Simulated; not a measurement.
# What PBE and HSE06 cost for SnBrF

The system is a crystal of composition SnBrF. A run at the HSE06 level (6 atoms, 4×4×2 k mesh) took 41 s, on 4 threads of an Arm Neoverse V2.

Cell: 6 atoms, space group P4/nmm, edges of 4.059, 4.059 and 7.743 Å, angles of 90°, 21.26 Å³ per atom. Single points with forces and stress, computed with an electronic-structure code. Settings: no spin polarisation.
- PBE (plane waves to 420 eV with PAW; 6×6×4 mesh; also bands on a path and fields on a grid): 4.2 s on 4 threads of an Arm Neoverse V2; gap 1.93 eV, pressure 2.9 GPa, largest force 0.216 eV/Å
- r²SCAN (plane waves to 500 eV with PAW; 4×4×2 mesh): 4.8 s on 4 threads of an AMD EPYC (Zen 3); gap 2.25 eV, pressure 1.1 GPa, largest force 0.024 eV/Å
- HSE06 (plane waves to 420 eV with PAW; 4×4×2 mesh; also bands on a path): 41 s on 4 threads of an Arm Neoverse V2; gap 2.77 eV, pressure 1.6 GPa, largest force 0.093 eV/Å
- PBE0 (plane waves to 420 eV with PAW; 4×4×2 mesh; also bands on a path): 41 s on 4 threads of an Arm Neoverse V2; gap 3.46 eV, pressure 1.5 GPa, largest force 0.077 eV/Å

No ratio to PBE is drawn for r²SCAN, HSE06 or PBE0, since the runs differ in hardware or settings.

Starting cell: 6 atoms, space group P4/nmm, edges of 4.036, 4.036 and 7.717 Å, angles of 90°, 20.95 Å³ per atom. Relaxation of cell and atoms, run with an electronic-structure code. Settings: plane waves to 500 eV with PAW; a 6×6×4 k mesh; no spin polarisation. r²SCAN+rVV10 took 74 s on 2 threads of an Arm Neoverse V1. Result: relaxed volume 21.26 Å³/atom, gap 2.17 eV.

The HSE06 run was launched with `dft run input.yaml --threads 4 --pin off --max-ram 5529MiB --backend cpu --events-out ev --progress --plain --runs-dir out`.

Each time is the wall time of a single run on a shared host, where other jobs can slow it. The times of the program are those of a development build of December 2026. Gaps are read on the k mesh, which can miss the band edges. Results belong to these settings; their convergence is not shown here.
